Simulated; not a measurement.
What LDA and r²SCAN cost for Ru36N

The system is a supercell of composition Ru36N. A run at the r²SCAN level (37 atoms, 2×2×2 k mesh) needed 10 s, on one NVIDIA H100 GPU and 2 threads of an AMD EPYC 7R13 (Zen 3). Every run below took under a minute.

Cell: 37 atoms, edges of 8.168, 8.168 and 8.574 Å, angles of 90°, 90° and 120°, 13.39 Å³ per atom. Single points with forces, run with an electronic-structure code. Settings: a 2×2×2 k mesh; no spin polarisation. Hardware for each run: one NVIDIA H100 GPU and 2 threads of an AMD EPYC 7R13 (Zen 3).

Method  Basis                         Gap (eV)  Largest force (eV/Å)  Wall time
LDA     PAW (an earlier set), 420 eV  none      0.060                 11 s
PBEsol  PAW (an earlier set), 420 eV  none      0.043                 15 s
r²SCAN  PAW (an earlier set), 500 eV  none      0.124                 10 s

No ratio to LDA is drawn for r²SCAN, since the runs differ in settings.

Times are wall-clock times, each measured once on a host shared with other jobs, which makes it rough. Other jobs may have used the GPU too. The times of the program are those of a development build of December 2026. The results hold for the settings shown, and need not be converged.
